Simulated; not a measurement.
What PBE and CCSDT(Q) cost for CHBGe

CHBGe has 4 atoms, and is taken here as neutral and with spin multiplicity 1. A run at the CCSDT(Q)/cc-pVTZ level (117 basis functions) took 11 s, on one NVIDIA H100 GPU and 2 threads of an AMD EPYC 7R13 (Zen 3).

Neighbour distances: B–Ge 1.91 Å, B–C 1.34 Å, C–H 1.07 Å. Single points, computed with an electronic-structure code.

Method    Basis                       Energy (hartree)  Correlation energy (hartree)  Wall time  Hardware                                            Notes
PBE       cc-pVTZ (117 functions)     −2140.07871       –                             7.5 s      1 thread, AMD EPYC 7R13 (Zen 3)                     unrestricted
r²SCAN    cc-pVTZ (117 functions)     −2140.42390       –                             18 s       1 thread, AMD EPYC 7R13 (Zen 3)                     unrestricted
HF        cc-pVTZ (117 functions)     −2138.43155       –                             27 s       1 thread, AMD EPYC 7R13 (Zen 3)                     unrestricted
B3LYP     cc-pVTZ (117 functions)     −2140.53228       –                             9.5 s      1 thread, AMD EPYC 7R13 (Zen 3)                     unrestricted
PBE0      cc-pVTZ (117 functions)     −2140.12383       –                             12 s       1 thread, AMD EPYC 7R13 (Zen 3)                     unrestricted
ωB97M-V   cc-pVTZ (117 functions)     −2140.32730       –                             42 s       1 thread, AMD EPYC 7R13 (Zen 3)                     unrestricted
B2PLYP    cc-pVTZ (117 functions)     −2140.00035       –                             43 s       1 thread, AMD EPYC 7R13 (Zen 3)                     16 frozen orbitals; unrestricted
RPA@PBE   cc-pVTZ (117 functions)     −2138.95384       −0.60016                      15 s       1 thread, AMD EPYC 7R13 (Zen 3)                     16 frozen orbitals; unrestricted
CCSD(T)   cc-pVTZ (117 functions)     −2138.79218       −0.39566                      11 s       1 thread, AMD EPYC 7R13 (Zen 3)                     16 frozen orbitals
CCSD(T)   def2-QZVPP (233 functions)  −2138.81468       −0.41127                      4.2 min    1 thread, Arm Neoverse V1                           16 frozen orbitals
CCSDT(Q)  cc-pVTZ (117 functions)     −2138.79712       −0.40061                      11 s       1 × NVIDIA H100 + 2 threads, AMD EPYC 7R13 (Zen 3)  16 frozen orbitals

No ratio to PBE/cc-pVTZ is drawn for the higher levels, because of different hardware or settings or searches for a lower state. ⟨S²⟩ of the unrestricted determinant reaches 1.29, against 0.00 for a pure spin state. CCSDT(Q)/cc-pVTZ lies 4.94 millihartree below CCSD(T)/cc-pVTZ.

The CCSDT(Q)/cc-pVTZ run was launched with:
    dft run in.yaml --threads 2 --pin off --events-out ev --progress --plain --max-ram 24576MiB --backend cuda --devices 0, --max-vram 18GiB

Each time is the wall time of a single run on a host shared with other jobs, which makes it rough. Other jobs may have used the GPU too. The times of the program are those of a development build of December 2026. Unless noted, its times include a search for a lower state from other starts. The results hold for the settings shown, and need not be converged.
